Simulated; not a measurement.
# Timings for Sr2SnSe3: PBE and r²SCAN

The system is a crystal of composition Sr2SnSe3. A run at the r²SCAN level (6 atoms, 8×8×8 k mesh) finished in 31 s, on 2 threads of an Arm Neoverse V2.

Cell: 6 atoms, space group I4/mmm, edges of 9.830 Å, angles of 154.3°, 154.3° and 36.7°, 29.83 Å³ per atom. Single points with forces, stress and bands on a path, run with an electronic-structure code. Settings: an 8×8×8 k mesh; no spin polarisation. Each one ran with 2 threads of an Arm Neoverse V2.
- PBE (plane waves to 420 eV with PAW): 17 s; gap 0.67 eV, pressure 0.6 GPa, largest force 0.016 eV/Å
- r²SCAN (plane waves to 500 eV with PAW): 31 s; gap 0.82 eV, pressure 0.0 GPa, largest force 0.001 eV/Å

No ratio is drawn from the two times, since the runs differ in settings.

The r²SCAN run was launched with `dft run input.yaml --threads 2 --pin off --max-ram 3686MiB --backend cpu --events-out ev --progress --plain --runs-dir out`.

Times are wall-clock times, each measured once on a host shared with other jobs, which makes it rough. The program was a development build of December 2026, and later builds may differ in speed. Gaps are read on the k mesh, which can miss the band edges. The results hold for the settings shown, and need not be converged.
